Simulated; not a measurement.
# C4H9BrO at 4 levels of theory: results, times and hardware

C4H9BrO (SMILES CC(O)CCBr) has 15 atoms, and is taken here as neutral and with spin multiplicity 1. A run at the CCSD(T)/def2-SVP level (147 basis functions) took 40 s, on 4 threads of an Arm Neoverse V1. Every run below took under a minute.

Neighbour distances include: C–Br 1.97 Å, C–O 1.43 Å, C–C 1.52 to 1.53 Å, O–H 0.97 Å. Single points, run with an electronic-structure code. Each run used 4 threads of an Arm Neoverse V1.

| Method | Basis | Energy (hartree) | Correlation energy (hartree) | HOMO–LUMO gap (eV) | Dipole (D) | Wall time | Notes |
| --- | --- | --- | --- | --- | --- | --- | --- |
| PBE0 | def2-SVPD (216 functions) | −2806.19543 | – | 7.59 | 3.67 | 7.2 s | also forces |
| MP2 | def2-TZVPP (329 functions) | −2805.29942 | −1.21724 | – | – | 9.3 s | 14 frozen orbitals |
| CCSD(T) | def2-SVP (147 functions) | −2804.58090 | −1.07886 | – | – | 40 s | 14 frozen orbitals |

No ratio to PBE0/def2-SVPD is drawn for MP2/def2-TZVPP or CCSD(T)/def2-SVP, since the runs differ in settings.

Another geometry was used too. Neighbour distances include: C–Br 1.95 Å, C–O 1.41 Å, C–C 1.52 to 1.53 Å, O–H 0.96 Å. Single point, run with an electronic-structure code. Settings: def2-SVP (147 functions); no search from other starts. r²SCAN-D4 took 2.0 s on 4 threads of an Arm Neoverse V1. Result: energy −2806.59518 hartree.

The CCSD(T)/def2-SVP run was launched with `dft run input.yaml --threads 4 --pin off --max-ram 7830MiB --events-out events.jsonl --progress --plain --runs-dir runs`.

Each time is the wall time of a single run on a shared host, where other jobs can slow it. The program was a development build of December 2026, and later builds may differ in speed. Unless noted, its times include a search for a lower state from other starts. The results hold for the settings shown, and need not be converged.
